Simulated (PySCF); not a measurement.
How long does PBE0 take for C4H5O2S?

C4H5O2S (SMILES C=CSCC(=O)[O-]) has 12 atoms, and is taken here with a charge of −1 and with spin multiplicity 1. An NMR calculation at the PBE0/pcSseg-1 level (151 basis functions) needed 20 s in PySCF, on 1 thread of an Arm Neoverse V2.

Neighbour distances: C–S 1.75 to 1.82 Å, C–O 1.23 Å, C–C 1.33 to 1.61 Å, C–H 1.08 to 1.09 Å. NMR calculations, run with PySCF 2.14.0 (with in-house routines). Settings: density fitting. Each one ran with 1 thread of an Arm Neoverse V2.

Method  Basis                     Mean C shielding (ppm)  Mean H shielding (ppm)  HOMO–LUMO gap (eV)  Wall time  Notes
OLYP    pcSseg-0 (77 functions)   77.6                    29.05                   3.10                14 s
PBE0    pcSseg-1 (151 functions)  71.3                    27.08                   5.48                20 s       also field gradients and fields on a grid

No cost ratio is given, since the runs differ in settings.

Times are wall-clock times, each measured once on a shared host, where other jobs can slow it. The results hold for the settings shown, and need not be converged.
